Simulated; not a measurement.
# Ge2Si7H12: results and run times by method

Ge2Si7H12 has 21 atoms, and is taken here as neutral and with spin multiplicity 1. A run at the CCSD(T)/def2-TZVPP level needed 47 s, on one NVIDIA H100 GPU and 4 threads of an AMD EPYC 7R13 (Zen 3). Every run below took under a minute.

Neighbour distances: Ge–Ge 2.37 Å, Ge–Si 2.38 to 2.44 Å, Si–Si 2.36 Å, Si–H 1.49 to 1.50 Å. Single points, run with an electronic-structure code. Settings: def2-TZVPP. Each one ran with one NVIDIA H100 GPU and 4 threads of an AMD EPYC 7R13 (Zen 3).

| Method | Energy (hartree) | Dipole (D) | Wall time | Notes |
| --- | --- | --- | --- | --- |
| LDA | −6173.33093 | 1.52 | 3.3 s | also forces |
| PBE-D4 | −6186.16269 | 1.53 | 3.3 s | also forces |
| B97M-V | −6186.50830 | 1.76 | 4.7 s | also forces |
| r²SCAN-D4 | −6187.61045 | 1.73 | 3.5 s | also forces |
| B3LYP-D4 | −6188.08157 | 1.77 | 3.6 s | also forces |
| PBE0-D4 | −6186.46495 | 1.82 | 3.6 s | also forces |
| ωB97M-V | −6187.38284 | 2.07 | 6.9 s | also forces |
| B2PLYP | −6186.09356 | – | 5.4 s |  |
| MP2 | −6181.39832 | – | 7.2 s |  |
| CCSD(T) | −6181.58530 | – | 47 s |  |

No ratio to PBE-D4 is drawn for the higher levels, because of different settings or a GPU on a shared host.

Times are wall-clock times, each measured once on a shared host, where other jobs can slow it. Other jobs may have used the GPU too. The program was a development build of December 2026, and later builds may differ in speed. Unless noted, its times include a search for a lower state from other starts. Results belong to these settings; their convergence is not shown here.
